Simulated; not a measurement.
# How long does r²SCAN take for PbF3?

The system is a crystal of composition PbF3. A relaxation of cell and atoms at the r²SCAN level (4 atoms, 4×4×4 k mesh) needed 16 s, on 1 thread of an Arm Neoverse V1.

Starting cell: 4 atoms, space group Pm-3m, edges of 3.972 Å, angles of 90°, 15.67 Å³ per atom. Relaxations of cell and atoms, run with an electronic-structure code. Settings: a 4×4×4 k mesh; no spin polarisation. Each run used 1 thread of an Arm Neoverse V1.

| Method | Basis | Relaxed volume (Å³/atom) | Gap (eV) | Wall time |
| --- | --- | --- | --- | --- |
| PBE | PAW, 420 eV | 12.43 | none | 9.3 s |
| r²SCAN | PAW, 500 eV | 11.55 | none | 16 s |

No ratio is drawn from the two times, since the runs differ in settings.

The r²SCAN run was launched with `dft run input.yaml --threads 1 --pin off --max-ram 3072MiB --backend cpu --events-out ev --progress --plain --runs-dir out`.

Each time is the wall time of a single run on a host shared with other jobs, which makes it rough. The times of the program are those of a development build of December 2026. The results hold for the settings shown, and need not be converged.
